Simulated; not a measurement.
# CH2BrIO2 at 3 levels of theory: results, times and hardware

CH2BrIO2 has 7 atoms, and is taken here with a charge of +1 and with spin multiplicity 2. A run at the B97/def2-mTZVPP level (149 basis functions) took 95 s, on 4 threads of an Arm Neoverse V1. Every run below took under five minutes.

Neighbour distances: C–I 2.18 Å, C–Br 1.96 Å, C–O 1.36 Å, O–H 0.97 Å. Single points, run with an electronic-structure code. Settings: unrestricted; core potential. Each run used 4 threads of an Arm Neoverse V1.
- B97M-V (def2-mTZVP, 145 functions; also forces): 47 s; energy −3060.72393 hartree
- B97 (def2-mTZVPP, 149 functions; also forces): 95 s; energy −3061.08550 hartree
- r²SCAN50-D3(BJ) (def2-SVP, 110 functions): 45 s; energy −3060.66637 hartree

No ratio to B97M-V/def2-mTZVP is drawn for B97/def2-mTZVPP or r²SCAN50-D3(BJ)/def2-SVP, since the runs differ in settings.

The B97/def2-mTZVPP run was launched with `dft run in.yaml --threads 4 --pin off --events-out ev --progress --plain --max-ram 10444MiB`.

Times are wall-clock times, each measured once on a shared host, where other jobs can slow it. The times of the program are those of a development build of December 2026. Unless noted, its times include a search for a lower state from other starts. Results belong to these settings; their convergence is not shown here.
